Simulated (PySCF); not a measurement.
# How long does PBE0 take for C4H10BNO?

C4H10BNO (SMILES CB(C)NC(C)=O) has 17 atoms, and is taken here as neutral and with spin multiplicity 1. An NMR calculation at the PBE0/pcSseg-1 level (169 basis functions) finished in 27 s in PySCF, on 1 thread of an Arm Neoverse V1. Every run below took under a minute.

Neighbour distances include: C–O 1.21 Å, C–N 1.38 Å, B–N 1.43 Å, C–C 1.52 Å. NMR calculations with field gradients, run with PySCF 2.14.0 (with in-house routines). Settings: pcSseg-1 (169 functions); density fitting. Each run used 1 thread of an Arm Neoverse V1.
- KT3 (also a triplet excitation): 34 s; mean C shielding 133.8 ppm, mean H shielding 30.10 ppm, HOMO–LUMO gap 4.57 eV
- PBE0 (also fields on a grid): 27 s; mean C shielding 131.8 ppm, mean H shielding 30.02 ppm, HOMO–LUMO gap 7.02 eV

No ratio is drawn from the two times, since the runs differ in settings.

Each time is the wall time of a single run on a host shared with other jobs, which makes it rough. The results hold for the settings shown, and need not be converged.
